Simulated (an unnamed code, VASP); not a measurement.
# The cost of calculations on AgAl19

The system is a slab of composition AgAl19. A relaxation of the atoms at the r²SCAN+rVV10 level (20 atoms, 9×9×1 k mesh) finished in 89 s in the unnamed code, on 4 threads of an Intel Xeon Platinum 8488C (Sapphire Rapids).

Starting cell: 20 atoms, edges of 5.637, 5.637 and 21.206 Å, angles of 90°, 90° and 120°. Relaxation of the atoms, run with the unnamed code. Settings: plane waves to 500 eV with PAW (an earlier set); a 9×9×1 k mesh; no spin polarisation. r²SCAN+rVV10 took 89 s on 4 threads of an Intel Xeon Platinum 8488C (Sapphire Rapids). Result: no gap.

Another structure of this composition, at the start: 20 atoms, edges of 5.634, 5.634 and 21.200 Å, angles of 90°, 90° and 120°. Relaxation of the atoms, run with VASP 6.6.1. Settings: plane waves to 450 eV with PAW (Ag, Al); a 9×9×1 k mesh; no spin polarisation; LDA. Result: no gap.

The r²SCAN+rVV10 run was launched with `dft run input.yaml --threads 4 --pin off --max-ram 10240MiB --backend cpu --events-out ev --progress --plain --runs-dir out`.

Each time is the wall time of a single run on a host shared with other jobs, which makes it rough. The times of the unnamed code are those of a development build of December 2026. The results hold for the settings shown, and need not be converged.
